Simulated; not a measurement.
Timings for C5H2ClNO: r²SCAN, CCSD(T) and more

C5H2ClNO (SMILES C#Cc1ncoc1Cl) has 10 atoms, and is taken here as neutral and with spin multiplicity 1. A run at the CCSD(T)/def2-SVP level (126 basis functions) finished in 37 s, on 2 threads of an Arm Neoverse V1. Every run below took under a minute.

Neighbour distances include: C–Cl 1.68 Å, C–O 1.35 Å, C–N 1.29 to 1.39 Å, C–C 1.21 to 1.42 Å. Single points, run with an electronic-structure code. Each one ran with 2 threads of an Arm Neoverse V1.

Method   Basis                       Energy (hartree)  Correlation energy (hartree)  Wall time  Notes
MP2      def2-TZVPP (287 functions)  −780.72096        −1.37338                      15 s       12 frozen orbitals
CCSD(T)  def2-SVP (126 functions)    −780.00032        −1.18068                      37 s       12 frozen orbitals

No ratio is drawn from the two times, since the runs differ in settings.

Another geometry was used too. Neighbour distances include: C–Cl 1.69 Å, C–O 1.34 to 1.35 Å, C–N 1.29 to 1.37 Å, C–C 1.20 to 1.41 Å. Single point, computed with an electronic-structure code. Settings: def2-SVP (126 functions); no search from other starts. r²SCAN-D4 took 3.3 s on 2 threads of an Arm Neoverse V1. Result: energy −781.22379 hartree, HOMO–LUMO gap 4.40 eV.

The CCSD(T)/def2-SVP run was launched with:
    dft run input.yaml --threads 2 --pin off --max-ram 5220MiB --events-out events.jsonl --progress --plain --runs-dir runs

Each time is the wall time of a single run on a host shared with other jobs, which makes it rough. The times of the program are those of a development build of December 2026. Unless noted, its times include a search for a lower state from other starts. Results belong to these settings; their convergence is not shown here.
